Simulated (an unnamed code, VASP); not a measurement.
# The cost of calculations on Bi2Te2Se

The system is a crystal of composition Bi2Te2Se. A relaxation of cell and atoms at the r²SCAN+rVV10 level (10 atoms, 6×6×2 k mesh) finished in 2.3 min in the unnamed code, on 4 threads of an Arm Neoverse V1.

Starting cell: 10 atoms, space group P6_3/mmc, edges of 4.274, 4.274 and 20.063 Å, angles of 90°, 90° and 120°, 31.74 Å³ per atom. Relaxation of cell and atoms, computed with the unnamed code. Settings: plane waves to 500 eV with PAW; a 6×6×2 k mesh; no spin polarisation. r²SCAN+rVV10 took 2.3 min on 4 threads of an Arm Neoverse V1. Result: relaxed volume 33.13 Å³/atom, gap 0.32 eV.

The cell is the same as at the start above. Single point with forces and stress, run with VASP 6.6.1. Settings: plane waves to 500 eV with PAW (Bi_d, Se, Te); a 6×6×2 k mesh; no spin polarisation; PBEsol. Result: gap 0.29 eV, pressure 0.0 GPa, largest force 0.021 eV/Å.

The r²SCAN+rVV10 run was launched with `dft run input.yaml --threads 4 --pin off --max-ram 4608MiB --backend cpu --events-out ev --progress --plain --runs-dir out`.

Times are wall-clock times, each measured once on a shared host, where other jobs can slow it. The times of the unnamed code are those of a development build of December 2026. Gaps are read on the k mesh, which can miss the band edges. Results belong to these settings; their convergence is not shown here.
